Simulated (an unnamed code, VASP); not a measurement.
# What HSE06 cost for Mg4Ga4Sb4Te4

The system is an interface cell of composition Mg4Ga4Sb4Te4. A run at the HSE06 level (16 atoms, 4×4×1 k mesh) finished in 28 s in the unnamed code, on one NVIDIA H100 GPU and 2 threads of an AMD EPYC 7R13 (Zen 3).

Cell: 16 atoms, edges of 4.394, 6.214 and 18.257 Å, angles of 90°. Single point, run with the unnamed code. Settings: plane waves to 420 eV with PAW (an earlier set); a 4×4×1 k mesh; no spin polarisation. HSE06 took 28 s on one NVIDIA H100 GPU and 2 threads of an AMD EPYC 7R13 (Zen 3). Result: gap 1.28 eV.

The cell is the same as above. Single point with forces and stress, run with VASP 6.6.1. Settings: plane waves to 520 eV with PAW (Ga_d, Mg, Sb, Te); a 6×4×2 k mesh; no spin polarisation. PBE result: gap 0.58 eV, largest force 0.009 eV/Å.

Each time is the wall time of a single run on a host shared with other jobs, which makes it rough. Other jobs may have used the GPU too. The times of the unnamed code are those of a development build of December 2026. Gaps lie between the cell's highest filled and lowest empty level on the k mesh. The results hold for the settings shown, and need not be converged.
